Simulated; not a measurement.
Na3AlAs2: results and run times by method

The system is a crystal of composition Na3AlAs2. A relaxation of cell and atoms at the r²SCAN+rVV10 level (6 atoms, 10×10×10 k mesh) took 7.1 min, on 2 threads of an Arm Neoverse V1.

Starting cell: 6 atoms, space group Immm, edges of 8.959 Å, angles of 162°, 141.5° and 42.8°, 22.99 Å³ per atom. Relaxation of cell and atoms, computed with an electronic-structure code. Settings: plane waves to 500 eV with PAW; a 10×10×10 k mesh; no spin polarisation. r²SCAN+rVV10 took 7.1 min on 2 threads of an Arm Neoverse V1. Result: relaxed volume 23.24 Å³/atom, no gap.

Starting cell: 6 atoms, space group Immm, edges of 7.249 Å, angles of 147.1°, 135.2° and 56.6°, 24.07 Å³ per atom. Relaxation of cell and atoms, computed with an electronic-structure code. Settings: plane waves to 420 eV with PAW; a 6×6×6 k mesh; no spin polarisation. PBEsol took 2.6 min on 2 threads of an Arm Neoverse V1. Result: relaxed volume 22.99 Å³/atom, no gap.

The r²SCAN+rVV10 run was launched with:
    dft run input.yaml --threads 2 --pin off --max-ram 2211MiB --backend cpu --events-out ev --progress --plain --runs-dir out

Each time is the wall time of a single run on a host shared with other jobs, which makes it rough. The times of the program are those of a development build of December 2026. Results belong to these settings; their convergence is not shown here.
